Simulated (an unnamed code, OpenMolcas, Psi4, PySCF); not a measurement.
# How long does CCSD(T) take for CH5BN?

CH5BN (SMILES B[N]C) has 8 atoms, and is taken here as neutral and with spin multiplicity 2. A run at the CCSD(T)/def2-SVPD level (100 basis functions) finished in 2.3 min in the unnamed code, on 1 thread of an Arm Neoverse N1. Every run below took under five minutes.

Neighbour distances: C–N 1.39 Å, B–N 1.33 Å, C–H 1.10 Å, B–H 1.20 to 1.21 Å. Single points, run with the unnamed code. Settings: def2-SVPD (100 functions); unrestricted. Hardware for each run: 1 thread of an Arm Neoverse N1.

| Method | Energy (hartree) | Correlation energy (hartree) | Wall time | Notes |
| --- | --- | --- | --- | --- |
| PBE | −120.41706 | – | 15 s |  |
| revPBE | −120.55284 | – | 16 s |  |
| r²SCAN | −120.50848 | – | 28 s |  |
| HF | −119.79550 | – | 6.0 s |  |
| B3LYP | −120.59621 | – | 19 s |  |
| PBE0 | −120.43292 | – | 19 s |  |
| ωB97M-V | −120.51101 | – | 2.3 min |  |
| B2PLYP | −120.44815 | – | 23 s | 3 frozen orbitals |
| MP2 | −120.17915 | −0.38365 | 6.6 s | 3 frozen orbitals |
| RPA@PBE | −120.44635 | −0.69145 | 24 s | 3 frozen orbitals |
| CCSD(T) | −120.23989 | −0.44439 | 2.3 min | 3 frozen orbitals |

No ratio to PBE is drawn for the higher levels, because of different settings or searches for a lower state. MP2 gives 86 % of the correlation energy of CCSD(T).

The geometry is the same as above. Single points, computed with Psi4 1.11. Settings: def2-SVPD (100 functions); unrestricted.

| Method | Energy (hartree) | Correlation energy (hartree) | Dipole (D) | Hardware | Notes |
| --- | --- | --- | --- | --- | --- |
| PBE | −120.41706 | – | 2.06 | 1 thread, Intel Xeon Platinum 8375C (Ice Lake) | also forces |
| r²SCAN | −120.50849 | – | 2.08 | 1 thread, Intel Xeon Platinum 8488C (Sapphire Rapids) | also forces |
| HF | −119.79550 | – | 2.07 | 1 thread, Intel Xeon Platinum 8488C (Sapphire Rapids) | also forces |
| PBE0 | −120.43292 | – | 2.08 | 1 thread, Intel Xeon Platinum 8175M (Skylake) | also forces |
| B2PLYP | −120.44813 | – | – | 1 thread, Intel Xeon 6975P-C (Granite Rapids) | 3 frozen orbitals; density fitting for correlation |
| MP2 | −120.17915 | −0.38365 | – | 1 thread, Intel Xeon Platinum 8488C (Sapphire Rapids) | 3 frozen orbitals |
| MP3 | −120.21533 | −0.41983 | – | 1 thread, Intel Xeon Platinum 8488C (Sapphire Rapids) | 3 frozen orbitals |
| CCSD | −120.22586 | −0.43036 | – | 1 thread, Intel Xeon 6975P-C (Granite Rapids) | 3 frozen orbitals |

No ratio to PBE is drawn for the higher levels, since the runs differ in hardware and settings. MP2 gives 89 % of the correlation energy of CCSD.

The geometry is the same as above. Single points, computed with OpenMolcas 26.06. Settings: def2-SVPD (100 functions); unrestricted. Hardware for each run: 1 thread of an Arm Neoverse V2.

| Method | Energy (hartree) | Dipole (D) | Notes |
| --- | --- | --- | --- |
| PBE | −120.41706 | 2.06 | also forces |
| r²SCAN | −120.50848 | 2.08 |  |
| HF | −119.79550 | 2.07 | also forces |
| PBE0 | −120.43292 | 2.08 | also forces |

With matching settings and hardware, PBE0 took about as long as PBE. No ratio to PBE is drawn for r²SCAN, since the runs differ in settings.

The geometry is the same as above. Single points, run with PySCF 2.14.0. Settings: def2-SVPD (100 functions); unrestricted. Hardware for each run: 1 thread of an Arm Neoverse V2.

| Method | Energy (hartree) | Correlation energy (hartree) | Dipole (D) | Notes |
| --- | --- | --- | --- | --- |
| PBE | −120.41706 | – | 2.06 |  |
| r²SCAN | −120.50848 | – | 2.08 |  |
| B3LYP | −120.59621 | – | 2.05 |  |
| CCSD(T) | −120.23989 | −0.44439 | – | 3 frozen orbitals |

The CCSD(T) (unnamed code) run was launched with `dft run run.yaml --threads 1 --pin off --max-ram 3480MiB --events-out events.jsonl --progress --plain --runs-dir runs`.

Times are wall-clock times, each measured once on a host shared with other jobs, which makes it rough. The unnamed code was a development build of December 2026, and later builds may differ in speed. Unless noted, its times include a search for a lower state from other starts. Results belong to these settings; their convergence is not shown here.
